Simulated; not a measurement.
C5H9FS2 at 3 levels of theory: results, times and hardware

C5H9FS2 (SMILES FCC1CCSSC1) has 17 atoms, and is taken here as neutral and with spin multiplicity 1. A run at the CCSD(T)/def2-SVP level (165 basis functions) finished in 77 s, on 4 threads of an Arm Neoverse V1. Every run below took under five minutes.

Neighbour distances include: S–S 2.09 Å, C–S 1.83 to 1.84 Å, C–F 1.39 Å, C–C 1.53 to 1.54 Å. Single points, run with an electronic-structure code. Each run used 4 threads of an Arm Neoverse V1.

Method   Basis                       Energy (hartree)  Correlation energy (hartree)  Wall time  Notes
MP2      def2-TZVPP (396 functions)  −1090.66686       −1.45048                      22 s       16 frozen orbitals
CCSD(T)  def2-SVP (165 functions)    −1089.86251       −1.26397                      77 s       16 frozen orbitals

No cost ratio is given, since the runs differ in settings.

Another geometry was used too. Neighbour distances include: S–S 2.04 Å, C–S 1.83 Å, C–F 1.37 Å, C–C 1.52 to 1.53 Å. Single point, run with an electronic-structure code. Settings: def2-SVP (165 functions); no search from other starts. r²SCAN-D4 took 3.0 s on 4 threads of an Arm Neoverse V1. Result: energy −1091.49800 hartree.

The CCSD(T)/def2-SVP run was launched with:
    dft run input.yaml --threads 4 --pin off --max-ram 7830MiB --events-out events.jsonl --progress --plain --runs-dir runs

Each time is the wall time of a single run on a host shared with other jobs, which makes it rough. The times of the program are those of a development build of December 2026. Unless noted, its times include a search for a lower state from other starts. The results hold for the settings shown, and need not be converged.
